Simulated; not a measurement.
# Timings for Be2: PBE, full CI and more

Be2 has 2 atoms, and is taken here as neutral and with spin multiplicity 5, which need not be its ground state. A run at the full CI/aug-cc-pVDZ level (46 basis functions) needed 33 s, on 1 thread of an Intel Xeon at 2.5 GHz. Every run below took under five minutes.

Neighbour distances: Be–Be 2.15 Å. Single points, run with an electronic-structure code. Settings: unrestricted. Each run used 1 thread of an Arm Neoverse V2.

| Method | Basis | Energy (hartree) | Correlation energy (hartree) | Wall time | Notes |
| --- | --- | --- | --- | --- | --- |
| PBE | cc-pVQZ (110 functions) | −29.15228 | – | 3.5 s |  |
| revPBE | cc-pVQZ (110 functions) | −29.21545 | – | 3.5 s |  |
| r²SCAN | cc-pVQZ (110 functions) | −29.20593 | – | 8.5 s |  |
| HF | cc-pVQZ (110 functions) | −29.06983 | – | 1.4 s |  |
| B3LYP | cc-pVQZ (110 functions) | −29.21500 | – | 8.5 s |  |
| PBE0 | cc-pVQZ (110 functions) | −29.16045 | – | 7.0 s |  |
| ωB97M-V | cc-pVQZ (110 functions) | −29.17065 | – | 17 s |  |
| B2PLYP | cc-pVQZ (110 functions) | −29.16301 | – | 6.0 s | 2 frozen orbitals |
| MP2 | def2-TZVP (38 functions) | −29.13411 | −0.06812 | 0.18 s | no frozen orbitals |
| RPA@PBE | cc-pVQZ (110 functions) | −29.17453 | −0.13854 | 7.0 s | 2 frozen orbitals |
| CCSD(T) | cc-pVQZ (110 functions) | −29.09235 | −0.02252 | 24 s | 2 frozen orbitals |
| CCSDT | 6-31G* (30 functions) | −29.07607 | −0.01758 | 0.54 s | 2 frozen orbitals; density fitting |
| CCSDT(Q) | cc-pVQZ (110 functions) | −29.09250 | −0.02267 | 3.1 min | 2 frozen orbitals |

No ratio to PBE/cc-pVQZ is drawn for the higher levels, because of different settings or searches for a lower state. CCSDT(Q)/cc-pVQZ lies 0.15 millihartree below CCSD(T)/cc-pVQZ.

Another geometry was used too. Neighbour distances: Be–Be 2.02 Å. Single points, run with an electronic-structure code. Settings: aug-cc-pVDZ (46 functions). Hardware for each run: 1 thread of an Intel Xeon at 2.5 GHz.

| Method | Energy (hartree) | Wall time | Notes |
| --- | --- | --- | --- |
| PBE | −29.15045 | 6.0 s | unrestricted |
| full CI | −29.08739 | 33 s | 2 frozen orbitals; restricted open-shell |

No ratio is drawn from the two times, since the runs differ in settings. A busy host probably lengthened the run of PBE.

The full CI/aug-cc-pVDZ run was launched with `dft run in.yaml --threads 1 --pin off --events-out ev --progress --plain --max-ram 2393MiB`.

Each time is the wall time of a single run on a shared host, where other jobs can slow it. The times of the program are those of a development build of December 2026. Unless noted, its times include a search for a lower state from other starts. The results hold for the settings shown, and need not be converged.
